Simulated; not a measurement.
# Hf31BO63: results and run times by method

The system is a supercell of composition Hf31BO63 with a charge of −1 per cell. A run at the HSE06 level (95 atoms, 1×1×1 k mesh) needed 43 s, on one NVIDIA H100 GPU and 4 threads of an AMD EPYC 7R13 (Zen 3), building on an earlier run. Every run below took under a minute.

Cell: 95 atoms, edges of 10.323, 10.425 and 10.705 Å, angles of 90°, 99.7° and 90°, 11.96 Å³ per atom. Single points with forces, run with an electronic-structure code. Settings: no spin polarisation. Each one ran with one NVIDIA H100 GPU and 4 threads of an AMD EPYC 7R13 (Zen 3).

| Method | Basis | k mesh | Gap (eV) | Largest force (eV/Å) | Wall time | Notes |
| --- | --- | --- | --- | --- | --- | --- |
| PBE | PAW (an earlier set), 420 eV | 2×2×2 shifted | 2.71 | 0.060 | 15 s | started from an earlier run; also populations and analysis of states |
| r²SCAN | PAW (an earlier set), 500 eV | 1×1×1 | 3.10 | 0.211 | 3.0 s |  |
| HSE06 | PAW (an earlier set), 420 eV | 1×1×1 | 3.93 | 0.372 | 43 s | started from an earlier run; also populations and analysis of states |

No ratio to PBE is drawn for r²SCAN or HSE06, since the runs differ in settings.

Times are wall-clock times, each measured once on a host shared with other jobs, which makes it rough. Other jobs may have used the GPU too. The times of the program are those of a development build of December 2026. Gaps lie between the cell's highest filled and lowest empty level on the k mesh. Results belong to these settings; their convergence is not shown here.
